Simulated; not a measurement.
# CH5BClGa: results and run times by method

CH5BClGa (SMILES C[BH2-][Ga+][Cl]) has 9 atoms, and is taken here as neutral and with spin multiplicity 1. A run at the CCSD(T)/def2-SVP level (103 basis functions) finished in 8.1 s, on 2 threads of an Arm Neoverse V1. Every run below took under ten seconds.

Neighbour distances include: Ga–Cl 2.18 Å, Ga–B 2.14 Å, B–C 1.58 Å, C–H 1.10 Å. Single points, computed with an electronic-structure code. Each one ran with 2 threads of an Arm Neoverse V1.
- PBE0 (def2-TZVPD, 219 functions; also forces): 9.0 s; energy −2450.61126 hartree, HOMO–LUMO gap 5.72 eV, dipole 1.01 D
- MP2 (def2-TZVPP, 222 functions; 16 frozen orbitals): 5.7 s; energy −2448.98936 hartree, correlation energy −0.70386 hartree
- CCSD(T) (def2-SVP, 103 functions; 16 frozen orbitals): 8.1 s; energy −2448.44707 hartree, correlation energy −0.63914 hartree

No ratio to PBE0/def2-TZVPD is drawn for MP2/def2-TZVPP or CCSD(T)/def2-SVP, since the runs differ in settings.

Another geometry was used too. Neighbour distances include: Ga–Cl 2.17 Å, Ga–B 2.53 Å, B–C 1.59 Å, C–H 1.09 Å. Single point, run with an electronic-structure code. Settings: def2-SVP (103 functions); no search from other starts. r²SCAN-D4 took 1.9 s on 2 threads of an Arm Neoverse V1. Result: energy −2450.53585 hartree.

The CCSD(T)/def2-SVP run was launched with `dft run input.yaml --threads 2 --pin off --max-ram 4350MiB --events-out events.jsonl --progress --plain --runs-dir runs`.

Times are wall-clock times, each measured once on a shared host, where other jobs can slow it. The times of the program are those of a development build of December 2026. Unless noted, its times include a search for a lower state from other starts. Results belong to these settings; their convergence is not shown here.
